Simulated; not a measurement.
# TiCo2Zn at 2 levels of theory: results, times and hardware

The system is a crystal of composition TiCo2Zn. A relaxation of cell and atoms at the r²SCAN level (4 atoms, 14×14×14 k mesh) needed 2.0 min, on 1 thread of an Arm Neoverse V1. Every run below took under five minutes.

Starting cell: 4 atoms, space group Fm-3m, edges of 4.102 Å, angles of 60°, 12.20 Å³ per atom. Relaxation of cell and atoms, run with an electronic-structure code. Settings: plane waves to 500 eV with PAW; a 14×14×14 k mesh; no spin polarisation. r²SCAN took 2.0 min on 1 thread of an Arm Neoverse V1. Result: relaxed volume 11.83 Å³/atom, no gap.

Starting cell: 4 atoms, space group Fm-3m, edges of 4.065 Å, angles of 60°, 11.87 Å³ per atom. Relaxation of cell and atoms, run with an electronic-structure code. Settings: plane waves to 420 eV with PAW; a 6×6×6 k mesh; no spin polarisation. PBE took 9.2 s on 1 thread of an Arm Neoverse V1. Result: relaxed volume 12.20 Å³/atom, no gap.

The r²SCAN run was launched with `dft run input.yaml --threads 1 --pin off --max-ram 2560MiB --backend cpu --events-out ev --progress --plain --runs-dir out`.

Each time is the wall time of a single run on a shared host, where other jobs can slow it. The program was a development build of December 2026, and later builds may differ in speed. The results hold for the settings shown, and need not be converged.
